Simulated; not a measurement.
C2H5F2Ga: results and run times by method

C2H5F2Ga (SMILES [CH3][Ga]([F])[CH2]F) has 10 atoms, and is taken here as neutral and with spin multiplicity 1. A run at the CCSD(T)/def2-SVP level (113 basis functions) needed 43 s, on 2 threads of an AMD EPYC (Zen 3). Every run below took under a minute.

Neighbour distances: Ga–F 1.78 Å, Ga–C 1.96 to 1.99 Å, C–F 1.39 Å, C–H 1.10 to 1.11 Å. Single points, computed with an electronic-structure code. Each run used 2 threads of an AMD EPYC (Zen 3).

Method   Basis                       Energy (hartree)  Correlation energy (hartree)  Wall time  Notes
MP2      def2-TZVPP (242 functions)  −2202.00413       −1.07581                      16 s       13 frozen orbitals
CCSD(T)  def2-SVP (113 functions)    −2201.25011       −0.91207                      43 s       13 frozen orbitals

No cost ratio is given, since the runs differ in settings.

Another geometry was used too. Neighbour distances: Ga–F 1.77 Å, Ga–C 2.04 to 2.07 Å, C–F 1.39 Å, C–H 1.09 to 1.10 Å. Single point, computed with an electronic-structure code. Settings: def2-SVP (113 functions); no search from other starts. r²SCAN-D4 took 6.0 s on 2 threads of an AMD EPYC (Zen 3). Result: energy −2203.18379 hartree, HOMO–LUMO gap 5.08 eV.

The CCSD(T)/def2-SVP run was launched with:
    dft run input.yaml --threads 2 --pin off --max-ram 5220MiB --events-out events.jsonl --progress --plain --runs-dir runs

Each time is the wall time of a single run on a shared host, where other jobs can slow it. The times of the program are those of a development build of December 2026. Unless noted, its times include a search for a lower state from other starts. The results hold for the settings shown, and need not be converged.
